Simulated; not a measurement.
# What HF and r²SCAN cost for AlSi2H6F

AlSi2H6F (SMILES [F][AlH-]([SiH2+])[SiH3]) has 10 atoms, and is taken here as neutral and with spin multiplicity 1. A run at the r²SCAN-D4/def2-SVP level (98 basis functions) took 1.4 s, on 2 threads of an Arm Neoverse V2. Every run below took under ten seconds.

Neighbour distances: Al–Si 2.42 to 2.52 Å, Al–F 1.68 Å, Si–H 1.48 to 1.49 Å, Al–H 1.58 Å. Single points, computed with an electronic-structure code. Each run used 2 threads of an Arm Neoverse V2.

| Method | Basis | Energy (hartree) | Wall time | Notes |
| --- | --- | --- | --- | --- |
| r²SCAN-D4 | def2-SVP (98 functions) | −924.37867 | 1.4 s | no search from other starts |
| HF | STO-3G (38 functions) | −911.70353 | 0.12 s |  |

No ratio is drawn from the two times, since the runs differ in settings.

The r²SCAN-D4/def2-SVP run was launched with `dft run input.yaml --threads 2 --pin off --max-ram 4350MiB --events-out events.jsonl --progress --plain --runs-dir runs`.

Each time is the wall time of a single run on a shared host, where other jobs can slow it. The program was a development build of December 2026, and later builds may differ in speed. Unless noted, its times include a search for a lower state from other starts. The results hold for the settings shown, and need not be converged.
